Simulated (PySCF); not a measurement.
How long does B3LYP take for C6H10Cl2?

C6H10Cl2 (SMILES CC=C(C)C(Cl)CCl) has 18 atoms, and is taken here as neutral and with spin multiplicity 1. An NMR calculation at the B3LYP/pcSseg-1 level (200 basis functions) took 53 s in PySCF, on 1 thread of an Arm Neoverse V2.

Neighbour distances: C–Cl 1.78 to 1.81 Å, C–C 1.33 to 1.52 Å, C–H 1.08 to 1.09 Å. NMR calculations, run with PySCF 2.14.0 (with in-house routines). Settings: pcSseg-1 (200 functions); density fitting. Each one ran with 1 thread of an Arm Neoverse V2.

Method  Mean C shielding (ppm)  Mean H shielding (ppm)  HOMO–LUMO gap (eV)  Wall time  Notes
B3LYP   109.1                   28.81                   6.53                53 s       continuum solvent, water
PBE0    115.5                   28.85                   7.01                27 s       also field gradients

No cost ratio is given, since the runs differ in settings.

Each time is the wall time of a single run on a shared host, where other jobs can slow it. The results hold for the settings shown, and need not be converged.
